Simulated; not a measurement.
# How long does CCSDT(Q) take for AlGeN?

AlGeN has 3 atoms, and is taken here with a charge of +1 and with spin multiplicity 2. A run at the CCSDT(Q)/cc-pVTZ level (107 basis functions) finished in 19 s, on one NVIDIA H100 GPU and 2 threads of an AMD EPYC 7R13 (Zen 3).

Neighbour distances: Ge–N 1.67 Å, Al–N 1.80 Å. Single points, run with an electronic-structure code. Settings: cc-pVTZ (107 functions); unrestricted.

| Method | Energy (hartree) | Correlation energy (hartree) | Wall time | Hardware | Notes |
| --- | --- | --- | --- | --- | --- |
| PBE | −2373.46501 | – | 2.5 s | 1 × NVIDIA H100 + 2 threads, AMD EPYC 7R13 (Zen 3) |  |
| revPBE | −2373.74985 | – | 1.7 s | 1 × NVIDIA H100 + 2 threads, AMD EPYC 7R13 (Zen 3) |  |
| r²SCAN | −2373.90356 | – | 2.5 s | 1 × NVIDIA H100 + 2 threads, AMD EPYC 7R13 (Zen 3) | also forces |
| HF | −2371.55932 | – | 11 s | 1 thread, AMD EPYC 7R13 (Zen 3) |  |
| B3LYP | −2374.03876 | – | 1.8 s | 1 × NVIDIA H100 + 2 threads, AMD EPYC 7R13 (Zen 3) |  |
| PBE0 | −2373.52840 | – | 1.7 s | 1 × NVIDIA H100 + 2 threads, AMD EPYC 7R13 (Zen 3) | also forces |
| ωB97M-V | −2373.83339 | – | 3.0 s | 1 × NVIDIA H100 + 2 threads, AMD EPYC 7R13 (Zen 3) | also forces |
| B2PLYP | −2373.41452 | – | 2.1 s | 1 × NVIDIA H100 + 2 threads, AMD EPYC 7R13 (Zen 3) | 20 frozen orbitals |
| RPA@PBE | −2372.04007 | −0.53163 | 4.0 s | 1 × NVIDIA H100 + 2 threads, AMD EPYC 7R13 (Zen 3) | 20 frozen orbitals |
| CCSD(T) | −2371.89883 | −0.33951 | 15 s | 1 × NVIDIA H100 + 2 threads, AMD EPYC 7R13 (Zen 3) | 20 frozen orbitals; also forces |
| CCSDT(Q) | −2371.90127 | −0.34194 | 19 s | 1 × NVIDIA H100 + 2 threads, AMD EPYC 7R13 (Zen 3) | 20 frozen orbitals |

No ratio to PBE is drawn for the higher levels, because of different settings or searches for a lower state. CCSDT(Q) lies 2.44 millihartree below CCSD(T). A busy host probably lengthened the run of RPA@PBE.

The CCSDT(Q) run was launched with `dft run in.yaml --threads 2 --pin off --events-out ev --progress --plain --max-ram 16896MiB --backend cuda --devices 0, --max-vram 18GiB`.

Times are wall-clock times, each measured once on a shared host, where other jobs can slow it. Other jobs may have used the GPU too. The times of the program are those of a development build of December 2026. Unless noted, its times include a search for a lower state from other starts. Results belong to these settings; their convergence is not shown here.
